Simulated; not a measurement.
Timings for C3H3KO: HF and r²SCAN

C3H3KO has 8 atoms, and is taken here as neutral and with spin multiplicity 1. A run at the r²SCAN-D4/def2-SVP level (95 basis functions) took 3.3 s, on 2 threads of an Intel Xeon at 2.5 GHz (Skylake/Cascade Lake). Every run below took under ten seconds.

Neighbour distances include: K–O 2.11 Å, K–C 2.53 Å, C–O 1.24 Å, C–C 1.33 to 1.45 Å. Single points, computed with an electronic-structure code. Each run used 2 threads of an Intel Xeon at 2.5 GHz (Skylake/Cascade Lake).

Method     Basis                    Energy (hartree)  HOMO–LUMO gap (eV)  Wall time  Notes
r²SCAN-D4  def2-SVP (95 functions)  −790.83054        1.73                3.3 s      no search from other starts
HF         STO-3G (36 functions)    −780.73658        –                   0.43 s

No ratio is drawn from the two times, since the runs differ in settings.

The r²SCAN-D4/def2-SVP run was launched with:
    dft run input.yaml --threads 2 --pin off --max-ram 4350MiB --events-out events.jsonl --progress --plain --runs-dir runs

Each time is the wall time of a single run on a shared host, where other jobs can slow it. The times of the program are those of a development build of December 2026. Unless noted, its times include a search for a lower state from other starts. Results belong to these settings; their convergence is not shown here.
